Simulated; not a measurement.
# The cost of calculations on CH2OS2

CH2OS2 has 6 atoms, and is taken here as neutral and with spin multiplicity 1. A run at the CCSD(T)/def2-TZVPP level (174 basis functions) finished in 38 s, on 2 threads of an Arm Neoverse V2.

Neighbour distances: S–S 2.04 Å, C–O 1.12 Å, S–H 1.35 Å. No bond of normal length joins CO and H2S2, which come within 2.57 Å. Single points, computed with an electronic-structure code. Settings: def2-TZVPP (174 functions). Hardware for each run: 2 threads of an Arm Neoverse V2.

| Method | Energy (hartree) | Correlation energy (hartree) | HOMO–LUMO gap (eV) | Wall time | Notes |
| --- | --- | --- | --- | --- | --- |
| PBE-D4 | −910.50956 | – | – | 1.4 s |  |
| r²SCAN-D4 | −910.85675 | – | – | 3.2 s |  |
| B3LYP-D4 | −911.01897 | – | – | 2.4 s |  |
| PBE0-D4 | −910.56951 | – | 6.62 | 2.2 s |  |
| ωB97M-V | −910.90346 | – | – | 7.0 s |  |
| CCSD(T) | −909.82350 | −0.78851 | – | 38 s | 12 frozen orbitals |

With matching settings and hardware, r²SCAN-D4 took about 2.3 times as long as PBE-D4, ωB97M-V about 5.0 times and CCSD(T) about 27 times.

The CCSD(T) run was launched with `dft run in.yaml --threads 2 --pin off --events-out ev --progress --plain --max-ram 4352MiB`.

Each time is the wall time of a single run on a shared host, where other jobs can slow it. The program was a development build of December 2026, and later builds may differ in speed. Unless noted, its times include a search for a lower state from other starts. The results hold for the settings shown, and need not be converged.
